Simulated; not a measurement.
# What LDA and CCSD(T) cost for SiAsH5O

SiAsH5O (SMILES O[AsH][SiH3]) has 8 atoms, and is taken here as neutral and with spin multiplicity 1. A run at the CCSD(T)/def2-TZVPP level (191 basis functions) took 77 s, on 2 threads of an Arm Neoverse V1.

Neighbour distances include: Si–As 2.37 Å, As–O 1.81 Å, As–H 1.53 Å, Si–H 1.48 to 1.49 Å. Single points, computed with an electronic-structure code. Each run used 2 threads of an Arm Neoverse V1.

| Method | Basis | Energy (hartree) | Correlation energy (hartree) | HOMO–LUMO gap (eV) | Dipole (D) | Wall time | Notes |
| --- | --- | --- | --- | --- | --- | --- | --- |
| LDA | def2-TZVPP (191 functions) | −2598.61460 | – | 4.31 | – | 1.4 s |  |
| revPBE-D4 | def2-TZVPP (191 functions) | −2603.39574 | – | 4.44 | – | 2.2 s |  |
| B97M-V | def2-TZVPP (191 functions) | −2603.13139 | – | 4.93 | – | 11 s |  |
| r²SCAN-D4 | def2-TZVPP (191 functions) | −2603.56821 | – | 4.88 | 0.90 | 5.5 s | also forces |
| HSE06-D4 | def2-TZVPP (191 functions) | −2603.15925 | – | 5.61 | – | 3.7 s |  |
| PBE0-D4 | def2-TZVPP (191 functions) | −2603.16819 | – | 6.38 | – | 3.5 s |  |
| ωB97X-V | def2-TZVPP (191 functions) | −2603.36315 | – | 10.69 | – | 9.5 s |  |
| B2PLYP | def2-TZVPP (191 functions) | −2603.09540 | – | – | – | 6.0 s | 15 frozen orbitals |
| MP2 | def2-QZVPP (366 functions) | −2601.96582 | −0.95591 | – | – | 20 s | 15 frozen orbitals |
| RPA@PBE | def2-TZVPP (191 functions) | −2601.95687 | −1.06093 | – | – | 4.8 s | 15 frozen orbitals |
| CCSD(T) | def2-TZVPP (191 functions) | −2601.65084 | −0.69946 | – | – | 77 s | 15 frozen orbitals |

With matching settings and hardware, B2PLYP/def2-TZVPP took about 4.1 times as long as LDA/def2-TZVPP, RPA@PBE/def2-TZVPP about 3.3 times and CCSD(T)/def2-TZVPP about 53 times. No ratio to LDA/def2-TZVPP is drawn for r²SCAN-D4/def2-TZVPP or MP2/def2-QZVPP, since the runs differ in settings.

The CCSD(T)/def2-TZVPP run was launched with `dft run in.yaml --threads 2 --pin off --events-out ev --progress --plain --max-ram 4352MiB`.

Times are wall-clock times, each measured once on a shared host, where other jobs can slow it. The program was a development build of December 2026, and later builds may differ in speed. Unless noted, its times include a search for a lower state from other starts. The results hold for the settings shown, and need not be converged.
